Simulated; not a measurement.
# Timings for CH3ClOSW: PBE, CCSD(T) and more

CH3ClOSW has 8 atoms, and is taken here with a charge of +1 and with spin multiplicity 2. A run at the CCSD(T)/def2-TZVPP level (244 basis functions) finished in 15 s, on one NVIDIA H100 GPU and 2 threads of an AMD EPYC 7R13 (Zen 3). Every run below took under five minutes.

Neighbour distances include: W–Cl 2.26 Å, W–S 2.12 Å, W–O 1.69 Å, W–C 2.09 Å. Single points, run with an electronic-structure code. Settings: unrestricted; core potential.

| Method | Basis | Energy (hartree) | Correlation energy (hartree) | Wall time | Hardware | Notes |
| --- | --- | --- | --- | --- | --- | --- |
| PBE-D4 | def2-TZVPP (244 functions) | −1040.10101 | – | 15 s | 2 threads, AMD EPYC 7R13 (Zen 3) |  |
| r²SCAN-D4 | def2-TZVPP (244 functions) | −1040.45608 | – | 28 s | 2 threads, AMD EPYC 7R13 (Zen 3) |  |
| B3LYP-D4 | def2-TZVPP (244 functions) | −1040.58797 | – | 22 s | 2 threads, AMD EPYC 7R13 (Zen 3) |  |
| PBE0-D4 | def2-TZVPP (244 functions) | −1040.09352 | – | 20 s | 2 threads, AMD EPYC 7R13 (Zen 3) |  |
| ωB97M-V | def2-TZVPP (244 functions) | −1040.32493 | – | 1.7 min | 2 threads, AMD EPYC 7R13 (Zen 3) |  |
| B2PLYP | def2-TZVPP (244 functions) | −1040.07085 | – | 37 s | 2 threads, AMD EPYC 7R13 (Zen 3) | 12 frozen orbitals |
| MP2 | def2-QZVPP (425 functions) | −1039.15135 | −1.34027 | 16 s | 1 × NVIDIA H100 + 2 threads, AMD EPYC 7R13 (Zen 3) | 12 frozen orbitals |
| CCSD(T) | def2-TZVPP (244 functions) | −1039.08584 | −1.30607 | 15 s | 1 × NVIDIA H100 + 2 threads, AMD EPYC 7R13 (Zen 3) | 12 frozen orbitals |

No ratio to PBE-D4/def2-TZVPP is drawn for the higher levels, because of different hardware or settings or searches for a lower state. ⟨S²⟩ of the unrestricted determinant reaches 1.04, against 0.75 for a pure spin state.

The CCSD(T)/def2-TZVPP run was launched with `dft run in.yaml --threads 2 --pin off --events-out ev --progress --plain --max-ram 32768MiB --backend cuda --devices 0, --max-vram 18GiB`.

Each time is the wall time of a single run on a host shared with other jobs, which makes it rough. Other jobs may have used the GPU too. The program was a development build of December 2026, and later builds may differ in speed. Unless noted, its times include a search for a lower state from other starts. Results belong to these settings; their convergence is not shown here.
